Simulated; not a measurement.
# What PBE and CCSD(T) cost for TaTe2

TaTe2 has 3 atoms, and is taken here as neutral and with spin multiplicity 4, which need not be its ground state. A run at the CCSD(T)/def2-SVP level (84 basis functions) finished in 10 s, on 4 threads of an Arm Neoverse V2, building on an earlier run.

Neighbour distances: Ta–Te 2.70 Å, Te–Te 2.75 Å. Single points, run with an electronic-structure code. Settings: unrestricted; no search from other starts; core potential; started from an earlier run. Each one ran with 4 threads of an Arm Neoverse V2.

| Method | Basis | Energy (hartree) | Correlation energy (hartree) | Wall time | Notes |
| --- | --- | --- | --- | --- | --- |
| PBE-D4 | def2-TZVP (140 functions) | −593.06860 | – | 2.6 s |  |
| r²SCAN-D4 | def2-TZVP (140 functions) | −593.28392 | – | 8.0 s |  |
| HF | def2-TZVP (140 functions) | −590.40545 | – | 3.1 s |  |
| BHLYP-D4 | def2-TZVP (140 functions) | −592.80891 | – | 11 s |  |
| PBE0-D4 | def2-TZVP (140 functions) | −593.05656 | – | 6.0 s |  |
| r²SCAN0-D4 | def2-TZVP (140 functions) | −593.17687 | – | 21 s |  |
| B2PLYP | def2-TZVP (140 functions) | −592.54930 | – | 8.5 s | 8 frozen orbitals |
| MP2 | def2-TZVP (140 functions) | −591.58676 | −1.18131 | 6.0 s | 8 frozen orbitals |
| RPA@PBE | def2-TZVP (140 functions) | −591.90088 | −1.55406 | 6.0 s | 8 frozen orbitals |
| CCSD(T) | def2-SVP (84 functions) | −590.83512 | −0.46777 | 10 s | 8 frozen orbitals |

No ratio to PBE-D4/def2-TZVP is drawn for the higher levels, because of different settings or a start from an earlier run. ⟨S²⟩ of the unrestricted determinant reaches 3.92, against 3.75 for a pure spin state.

The CCSD(T)/def2-SVP run was launched with `dft run in.yaml --threads 4 --pin off --events-out ev --progress --plain --max-ram 3916MiB`.

Times are wall-clock times, each measured once on a host shared with other jobs, which makes it rough. The times of the program are those of a development build of December 2026. Results belong to these settings; their convergence is not shown here.
